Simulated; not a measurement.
# Timings for C2H8OSi2: BLYP, CCSD(T) and more

C2H8OSi2 (SMILES O=CC([SiH3])[SiH3]) has 13 atoms, and is taken here as neutral and with spin multiplicity 1. A run at the CCSD(T)/def2-TZVPP level (289 basis functions) finished in 3.9 min, on 4 threads of an Arm Neoverse V2. Every run below took under five minutes.

Neighbour distances include: Si–C 1.89 Å, C–O 1.20 Å, C–C 1.49 Å, Si–H 1.48 to 1.49 Å. Single points, run with an electronic-structure code. Hardware for each run: 4 threads of an Arm Neoverse V2.

| Method | Basis | Energy (hartree) | Correlation energy (hartree) | HOMO–LUMO gap (eV) | Dipole (D) | Wall time | Notes |
| --- | --- | --- | --- | --- | --- | --- | --- |
| BLYP-D4 | def2-TZVPP (289 functions) | −735.25694 | – | 4.00 | – | 2.5 s |  |
| revPBE-D4 | def2-TZVPP (289 functions) | −735.16022 | – | 3.98 | – | 2.3 s |  |
| B97M-V | def2-TZVPP (289 functions) | −735.12940 | – | 4.73 | – | 12 s |  |
| r²SCAN-D4 | def2-TZVPP (289 functions) | −735.15983 | – | 4.48 | 2.64 | 6.0 s | also forces |
| HSE06-D4 | def2-TZVPP (289 functions) | −734.85783 | – | 5.83 | – | 4.1 s |  |
| PBE0-D4 | def2-TZVPP (289 functions) | −734.88030 | – | 6.62 | – | 3.8 s |  |
| r²SCANh-D4 | def2-TZVPP (289 functions) | −735.14850 | – | 5.48 | – | 6.5 s |  |
| B2PLYP | def2-TZVPP (289 functions) | −734.93089 | – | – | – | 7.0 s | 13 frozen orbitals |
| MP2 | def2-QZVPP (551 functions) | −734.09299 | −0.87310 | – | – | 30 s | 13 frozen orbitals |
| RPA@PBE | def2-TZVPP (289 functions) | −734.53441 | −1.40986 | – | – | 6.5 s | 13 frozen orbitals |
| CCSD(T) | def2-TZVPP (289 functions) | −734.10085 | −0.90604 | – | – | 3.9 min | 13 frozen orbitals |

On like hardware and at like settings, B2PLYP/def2-TZVPP took about 2.8 times as long as BLYP-D4/def2-TZVPP, RPA@PBE/def2-TZVPP about 2.6 times and CCSD(T)/def2-TZVPP about 95 times. No ratio to BLYP-D4/def2-TZVPP is drawn for r²SCAN-D4/def2-TZVPP or MP2/def2-QZVPP, since the runs differ in settings.

The CCSD(T)/def2-TZVPP run was launched with `dft run in.yaml --threads 4 --pin off --events-out ev --progress --plain --max-ram 10444MiB`.

Times are wall-clock times, each measured once on a host shared with other jobs, which makes it rough. The program was a development build of December 2026, and later builds may differ in speed. Unless noted, its times include a search for a lower state from other starts. Results belong to these settings; their convergence is not shown here.
